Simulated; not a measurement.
# Timings for C2H10AlGeN: r²SCAN, CCSD(T) and more

C2H10AlGeN has 15 atoms, and is taken here as neutral and with spin multiplicity 1. A run at the CCSD(T)/def2-SVP level (142 basis functions) took 47 s, on 2 threads of an Arm Neoverse V1. Every run below took under a minute.

Neighbour distances include: Ge–C 1.96 Å, Al–N 2.04 Å, Al–C 1.96 to 1.97 Å, C–N 1.53 Å. Single points, computed with an electronic-structure code. Hardware for each run: 2 threads of an Arm Neoverse V1.
- MP2 (def2-TZVPP, 323 functions; 17 frozen orbitals): 16 s; energy −2454.26278 hartree, correlation energy −0.91853 hartree
- CCSD(T) (def2-SVP, 142 functions; 17 frozen orbitals): 47 s; energy −2453.69201 hartree, correlation energy −0.84820 hartree

No ratio is drawn from the two times, since the runs differ in settings.

Another geometry was used too. Neighbour distances include: Ge–C 1.97 Å, Al–N 2.01 Å, Al–C 1.99 Å, C–N 1.53 Å. Single point, run with an electronic-structure code. Settings: def2-SVP (142 functions); no search from other starts. r²SCAN-D4 took 3.6 s on 2 threads of an Arm Neoverse V1. Result: energy −2455.84525 hartree, HOMO–LUMO gap 6.05 eV.

The CCSD(T)/def2-SVP run was launched with `dft run input.yaml --threads 2 --pin off --max-ram 5220MiB --events-out events.jsonl --progress --plain --runs-dir runs`.

Each time is the wall time of a single run on a host shared with other jobs, which makes it rough. The times of the program are those of a development build of December 2026. Unless noted, its times include a search for a lower state from other starts. Results belong to these settings; their convergence is not shown here.
